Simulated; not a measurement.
# The cost of calculations on AlH3BrF

AlH3BrF has 6 atoms, and is taken here as neutral and with spin multiplicity 1. A run at the CCSD(T)/def2-TZVPP level (163 basis functions) finished in 15 s, on 2 threads of an Intel Xeon 6975P-C (Granite Rapids). Every run below took under a minute.

Neighbour distances: Al–Br 2.35 Å, Al–F 2.03 Å, Al–H 1.57 Å, F–H 0.96 Å. Single points, run with an electronic-structure code. Each one ran with 2 threads of an Intel Xeon 6975P-C (Granite Rapids).

| Method | Basis | Energy (hartree) | Correlation energy (hartree) | HOMO–LUMO gap (eV) | Wall time | Notes |
| --- | --- | --- | --- | --- | --- | --- |
| BLYP-D4 | def2-TZVPP (163 functions) | −2918.37360 | – | – | 1.2 s |  |
| PBE-D4 | def2-TZVPP (163 functions) | −2917.72892 | – | – | 1.1 s |  |
| B97M-V | def2-TZVPP (163 functions) | −2917.79909 | – | – | 3.7 s |  |
| r²SCAN-D4 | def2-TZVPP (163 functions) | −2918.26982 | – | – | 2.2 s |  |
| B3LYP-D4 | def2-TZVPP (163 functions) | −2918.41495 | – | – | 1.6 s |  |
| PBE0-D4 | def2-TZVPP (163 functions) | −2917.84470 | – | 7.66 | 1.6 s |  |
| ωB97M-V | def2-TZVPP (163 functions) | −2918.15946 | – | – | 4.4 s |  |
| PBE-QIDH | def2-TZVPP (163 functions) | −2917.43721 | – | – | 2.7 s | 15 frozen orbitals |
| MP2 | def2-QZVPP (306 functions) | −2916.69002 | −0.98691 | – | 9.0 s | 15 frozen orbitals |
| RPA@PBE | def2-TZVPP (163 functions) | −2916.59746 | −0.99892 | – | 2.2 s | 15 frozen orbitals |
| CCSD(T) | def2-TZVPP (163 functions) | −2916.31805 | −0.67637 | – | 15 s | 15 frozen orbitals |

With matching settings and hardware, PBE-QIDH/def2-TZVPP took about 2.5 times as long as PBE-D4/def2-TZVPP, RPA@PBE/def2-TZVPP about 2.0 times and CCSD(T)/def2-TZVPP about 13 times. No ratio to PBE-D4/def2-TZVPP is drawn for MP2/def2-QZVPP, since the runs differ in settings.

The CCSD(T)/def2-TZVPP run was launched with `dft run in.yaml --threads 2 --pin off --events-out ev --progress --plain --max-ram 4352MiB`.

Times are wall-clock times, each measured once on a host shared with other jobs, which makes it rough. The program was a development build of December 2026, and later builds may differ in speed. Unless noted, its times include a search for a lower state from other starts. Results belong to these settings; their convergence is not shown here.
